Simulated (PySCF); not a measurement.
# How long does PBE0 take for C5H9NS?

C5H9NS (SMILES C=NCC1CC1S) has 16 atoms, and is taken here as neutral and with spin multiplicity 1. An NMR calculation at the PBE0/pcSseg-1 level (171 basis functions) took 35 s in PySCF, on 1 thread of an Arm Neoverse N1.

Neighbour distances include: C–S 1.80 Å, C–N 1.25 to 1.44 Å, C–C 1.50 to 1.51 Å, S–H 1.33 Å. NMR calculations, computed with PySCF 2.14.0 (with in-house routines). Settings: pcSseg-1 (171 functions); density fitting. Hardware for each run: 1 thread of an Arm Neoverse N1.
- BP86: 52 s; mean C shielding 124.6 ppm, mean H shielding 28.04 ppm, HOMO–LUMO gap 3.63 eV
- PBE0 (also field gradients): 35 s; mean C shielding 130.7 ppm, mean H shielding 28.12 ppm, HOMO–LUMO gap 6.01 eV

No ratio is drawn from the two times, since the runs differ in settings.

Each time is the wall time of a single run on a shared host, where other jobs can slow it. Results belong to these settings; their convergence is not shown here.
